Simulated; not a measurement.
# C4H5N3O at 3 levels of theory: results, times and hardware

C4H5N3O (SMILES Nn1cncc1C=O) has 13 atoms, and is taken here as neutral and with spin multiplicity 1. A run at the CCSD(T)/def2-SVP level (137 basis functions) took 84 s, on 2 threads of an Intel Xeon at 2.5 GHz (Skylake/Cascade Lake). Every run below took under five minutes.

Neighbour distances include: C–O 1.22 Å, N–N 1.40 Å, C–N 1.33 to 1.39 Å, C–C 1.39 to 1.45 Å. Single points, run with an electronic-structure code. Each run used 2 threads of an Intel Xeon at 2.5 GHz (Skylake/Cascade Lake).

| Method | Basis | Energy (hartree) | Correlation energy (hartree) | Wall time | Notes |
| --- | --- | --- | --- | --- | --- |
| MP2 | def2-TZVPP (318 functions) | −394.15672 | −1.46382 | 48 s | 8 frozen orbitals |
| CCSD(T) | def2-SVP (137 functions) | −393.51392 | −1.27090 | 84 s | 8 frozen orbitals |

No cost ratio is given, since the runs differ in settings.

Another geometry was used too. Neighbour distances include: C–O 1.21 Å, N–N 1.39 Å, C–N 1.31 to 1.38 Å, C–C 1.38 to 1.44 Å. Single point, computed with an electronic-structure code. Settings: def2-SVP (137 functions); no search from other starts. r²SCAN-D4 took 5.4 s on 2 threads of an Intel Xeon at 2.5 GHz (Skylake/Cascade Lake). Result: energy −394.35796 hartree, HOMO–LUMO gap 3.55 eV.

The CCSD(T)/def2-SVP run was launched with `dft run input.yaml --threads 2 --pin off --max-ram 5220MiB --events-out events.jsonl --progress --plain --runs-dir runs`.

Times are wall-clock times, each measured once on a host shared with other jobs, which makes it rough. The program was a development build of December 2026, and later builds may differ in speed. Unless noted, its times include a search for a lower state from other starts. The results hold for the settings shown, and need not be converged.
